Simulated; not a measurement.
# What PBEsol and HSE06 cost for MgCdO2

The system is a periodic cell of composition MgCdO2. A run at the HSE06 level (64 atoms, 1×1×1 k mesh) needed 4.0 min, on 7 threads of an Arm Neoverse V2. Every run below took under five minutes.

Cell: 64 atoms, space group P1, edges of 8.976 Å, angles of 90°, 11.30 Å³ per atom. Single point with forces, populations and analysis of states, run with an electronic-structure code. Settings: plane waves to 420 eV with PAW; a 1×1×1 k mesh; no spin polarisation. HSE06 took 4.0 min on 7 threads of an Arm Neoverse V2. Result: gap 1.93 eV, largest force 0.151 eV/Å.

Starting cell: 64 atoms, space group P1, edges of 8.905 Å, angles of 90°, 11.03 Å³ per atom. Relaxation of the atoms and part of the cell, run with an electronic-structure code. Further output: populations. Settings: plane waves to 420 eV with PAW; a 1×1×1 shifted k mesh; no spin polarisation; symmetry off. PBEsol took 83 s on 7 threads of an Arm Neoverse V2. Result: relaxed volume 11.30 Å³/atom, gap 1.90 eV.

Each time is the wall time of a single run on a shared host, where other jobs can slow it. The times of the program are those of a development build of December 2026. Gaps are read on the k mesh, which can miss the band edges. The 1×1×1 mesh is coarse, and a denser one would cost more. The results hold for the settings shown, and need not be converged.
